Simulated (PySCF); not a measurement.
# What ωB97X-D and PBE0 cost for C4H9FOSi

C4H9FOSi (SMILES F[SiH]1CCOCC1) has 16 atoms, and is taken here as neutral and with spin multiplicity 1. An NMR calculation at the PBE0/pcSseg-1 level (171 basis functions) took 51 s in PySCF, on 1 thread of an Arm Neoverse N1. Every run below took under a minute.

Neighbour distances include: Si–F 1.64 Å, Si–C 1.87 Å, C–O 1.40 Å, C–C 1.53 Å. NMR calculations, run with PySCF 2.14.0 (with in-house routines). Settings: pcSseg-1 (171 functions); density fitting. Hardware for each run: 1 thread of an Arm Neoverse N1.

| Method | Mean C shielding (ppm) | Mean H shielding (ppm) | HOMO–LUMO gap (eV) | Wall time | Notes |
| --- | --- | --- | --- | --- | --- |
| PBE0 | 142.4 | 28.67 | 8.38 | 51 s | also field gradients and fields on a grid |
| ωB97X-D | 143.0 | 28.84 | 12.11 | 47 s |  |

No cost ratio is given, since the runs differ in settings.

Times are wall-clock times, each measured once on a host shared with other jobs, which makes it rough. The results hold for the settings shown, and need not be converged.
